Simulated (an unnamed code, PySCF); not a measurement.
# Timings for C4H2BrNO3: CCSD(T) and more

C4H2BrNO3 (SMILES O=C(O)c1cnoc1Br) has 11 atoms, and is taken here as neutral and with spin multiplicity 1. A run at the CCSD(T)/def2-SVP level (154 basis functions) took 87 s in the unnamed code, on 4 threads of an Arm Neoverse V1.

Neighbour distances include: C–Br 1.86 Å, N–O 1.40 Å, C–O 1.21 to 1.34 Å, C–N 1.31 Å. Single points, run with the unnamed code. Hardware for each run: 4 threads of an Arm Neoverse V1.
- MP2 (def2-TZVPP, 324 functions; 17 frozen orbitals): 15 s; energy −3005.98864 hartree, correlation energy −1.78422 hartree
- CCSD(T) (def2-SVP, 154 functions; 17 frozen orbitals): 87 s; energy −3004.89338 hartree, correlation energy −1.51885 hartree

No cost ratio is given, since the runs differ in settings.

Another geometry was used too. Neighbour distances include: C–Br 1.84 Å, N–O 1.35 Å, C–O 1.20 to 1.34 Å, C–N 1.30 Å. Single point, run with PySCF 2.14.0 (with in-house routines). Settings: cc-pVDZ (149 functions); density fitting; continuum solvent, chloroform; revPBE. Result: energy −3007.84156 hartree, HOMO–LUMO gap 4.39 eV, dipole 2.94 D.

Neighbour distances include: C–Br 1.84 Å, N–O 1.35 Å, C–O 1.20 to 1.34 Å, C–N 1.30 Å. Single point, run with the unnamed code. Settings: def2-SVP (154 functions); no search from other starts. r²SCAN-D4 took 3.0 s on 4 threads of an Arm Neoverse V1. Result: energy −3007.30106 hartree.

The CCSD(T)/def2-SVP run was launched with `dft run input.yaml --threads 4 --pin off --max-ram 7830MiB --events-out events.jsonl --progress --plain --runs-dir runs`.

Each time is the wall time of a single run on a shared host, where other jobs can slow it. The times of the unnamed code are those of a development build of December 2026. Unless noted, its times include a search for a lower state from other starts. Results belong to these settings; their convergence is not shown here.
